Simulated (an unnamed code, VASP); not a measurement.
# The cost of calculations on Mg64Si32H

The system is a supercell of composition Mg64Si32H. A run at the HSE06 level (97 atoms, 1×1×1 shifted k mesh) finished in 98 s in the unnamed code, on one NVIDIA GB200 GPU and 8 threads of an Arm Neoverse V2.

Cell: 97 atoms, edges of 12.649 Å, angles of 90°, 20.87 Å³ per atom. Single point with forces, populations and analysis of states, run with the unnamed code. Settings: plane waves to 420 eV with PAW; a 1×1×1 shifted k mesh; spin-polarised; symmetry off. HSE06 took 98 s on one NVIDIA GB200 GPU and 8 threads of an Arm Neoverse V2. Result: largest force 0.073 eV/Å.

At one k point in this cell, the results of HSE06 may be off.

Cell: 97 atoms, edges of 12.649 Å, angles of 90°, 20.87 Å³ per atom. Its atoms' positions may differ from those above. Single point with forces, stress and populations, computed with VASP 6.6.1. Settings: plane waves to 400 eV with PAW (H, Mg, Si); a 1×1×1 shifted k mesh; spin-polarised; symmetry off; PBEsol. Result: pressure 0.1 GPa, largest force 0.118 eV/Å, net moment 0.01 μB.

A busy host probably lengthened the run of PBEsol.

The HSE06 run was launched with `dft run in.yaml --threads 8 --pin off --max-ram 118750MiB --runs-dir r --events-out ev --progress --plain --backend cuda --devices 0, --max-vram 170GiB`.

Each time is the wall time of a single run on a host shared with other jobs, which makes it rough. Other jobs may have used the GPU too. The unnamed code was a development build of December 2026, and later builds may differ in speed. With spin, its times can include a search for a lower state. The results hold for the settings shown, and need not be converged.
